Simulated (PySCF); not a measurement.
# The cost of calculations on C5H3O3

C5H3O3 (SMILES O=C([O-])c1ccco1) has 11 atoms, and is taken here with a charge of −1 and with spin multiplicity 1. An NMR calculation at the PBE0/pcSseg-1 level (151 basis functions) needed 18 s in PySCF, on 1 thread of an Arm Neoverse V1. Every run below took under a minute.

Neighbour distances: C–O 1.23 to 1.35 Å, C–C 1.36 to 1.56 Å, C–H 1.07 to 1.08 Å. NMR calculations, run with PySCF 2.14.0 (with in-house routines). Settings: density fitting. Each run used 1 thread of an Arm Neoverse V1.
- BP86 (aug-cc-pVDZ, 211 functions; also fields on a grid): 44 s; mean C shielding 63.9 ppm, mean H shielding 24.97 ppm, HOMO–LUMO gap 2.57 eV
- PBE0 (pcSseg-1, 151 functions; also field gradients and fields on a grid): 18 s; mean C shielding 47.4 ppm, mean H shielding 25.18 ppm, HOMO–LUMO gap 5.52 eV
- WP04 (pcSseg-1, 151 functions): 13 s; mean C shielding 34.4 ppm, mean H shielding 25.72 ppm, HOMO–LUMO gap 4.35 eV

No ratio to BP86/aug-cc-pVDZ is drawn for PBE0/pcSseg-1 or WP04/pcSseg-1, since the runs differ in settings.

Times are wall-clock times, each measured once on a host shared with other jobs, which makes it rough. Results belong to these settings; their convergence is not shown here.
